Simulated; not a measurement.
Rb3Na2: results and run times by method

The system is a crystal of composition Rb3Na2. A run at the r²SCAN level (10 atoms, 6×6×2 k mesh) needed 65 s, on 1 thread of an Intel Xeon Platinum 8375C (Ice Lake). Every run below took under five minutes.

Cell: 10 atoms, space group P6_3/mmc, edges of 7.169, 7.169 and 14.939 Å, angles of 90°, 90° and 120°, 66.50 Å³ per atom. Single points with forces and stress, computed with an electronic-structure code. Settings: a 6×6×2 k mesh; no spin polarisation. Each run used 1 thread of an Intel Xeon Platinum 8375C (Ice Lake).

Method  Basis        Gap (eV)  Pressure (GPa)  Wall time
PBE     PAW, 420 eV  none      0.0             28 s
r²SCAN  PAW, 500 eV  none      0.1             65 s

No cost ratio is given, since the runs differ in settings.

The r²SCAN run was launched with:
    dft run input.yaml --threads 1 --pin off --max-ram 2560MiB --backend cpu --events-out ev --progress --plain --runs-dir out

Times are wall-clock times, each measured once on a host shared with other jobs, which makes it rough. The program was a development build of December 2026, and later builds may differ in speed. Results belong to these settings; their convergence is not shown here.
